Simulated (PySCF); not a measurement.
C2H2F2: results and run times by method

The system is C2H2F2 in a periodic box. A run at the G₀W₀@PBE0 level (6 atoms, 1×1×1 k mesh) finished in 27 s in PySCF, on 2 threads of an Intel Xeon at 2.5 GHz (Skylake/Cascade Lake), building on an earlier run. Every run below took under a minute.

Cell: 6 atoms, edges of 11.000, 12.000 and 13.000 Å, angles of 90°. Single points, computed with PySCF 2.14.0. Settings: Gaussian basis def2-svp (all-electron); a 1×1×1 k mesh; no spin polarisation; integrals read from an earlier run. Hardware for each run: 2 threads of an Intel Xeon at 2.5 GHz (Skylake/Cascade Lake).

Method     Gap (eV)  Correlation energy (eV/atom)  Wall time  Notes
RPA@PBE    –         −4.261                        32 s       4 frozen bands; time includes a second solve with a finite-size correction
G₀W₀@PBE0  13.61     –                             27 s       4 frozen bands

No ratio is drawn from the two times, because of a start from an earlier run. The 13.61 eV of G₀W₀@PBE0 is a quasiparticle gap; its starting point has 8.45 eV.

The G₀W₀@PBE0 run was launched with:
    OMP_NUM_THREADS=2 python -u run.py > log

Times are wall-clock times, each measured once on a shared host, where other jobs can slow it. Gaps lie between the cell's highest filled and lowest empty level on the k mesh. The results hold for the settings shown, and need not be converged.
